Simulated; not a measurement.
# C3H7BO3Si at 3 levels of theory: results, times and hardware

C3H7BO3Si (SMILES BC1OC(=O)OC1[SiH3]) has 15 atoms, and is taken here as neutral and with spin multiplicity 1. A run at the CCSD(T)/def2-SVP level (151 basis functions) finished in 1.9 min, on 2 threads of an Intel Xeon at 2.5 GHz (Skylake/Cascade Lake). Every run below took under five minutes.

Neighbour distances include: Si–C 1.92 Å, C–O 1.19 to 1.44 Å, C–C 1.54 Å, B–C 1.56 Å. Single points, run with an electronic-structure code. Hardware for each run: 2 threads of an Intel Xeon at 2.5 GHz (Skylake/Cascade Lake).
- MP2 (def2-TZVPP, 357 functions; 12 frozen orbitals): 40 s; energy −657.40799 hartree, correlation energy −1.38919 hartree
- CCSD(T) (def2-SVP, 151 functions; 12 frozen orbitals): 1.9 min; energy −656.69374 hartree, correlation energy −1.20971 hartree

No cost ratio is given, since the runs differ in settings.

Another geometry was used too. Neighbour distances include: Si–C 1.92 Å, C–O 1.19 to 1.44 Å, C–C 1.54 Å, B–C 1.57 Å. Single point, run with an electronic-structure code. Settings: def2-SVP (151 functions); no search from other starts. r²SCAN-D4 took 6.6 s on 2 threads of an Intel Xeon at 2.5 GHz (Skylake/Cascade Lake). Result: energy −657.91806 hartree, HOMO–LUMO gap 3.94 eV.

The CCSD(T)/def2-SVP run was launched with `dft run input.yaml --threads 2 --pin off --max-ram 5220MiB --events-out events.jsonl --progress --plain --runs-dir runs`.

Times are wall-clock times, each measured once on a host shared with other jobs, which makes it rough. The times of the program are those of a development build of December 2026. Unless noted, its times include a search for a lower state from other starts. Results belong to these settings; their convergence is not shown here.
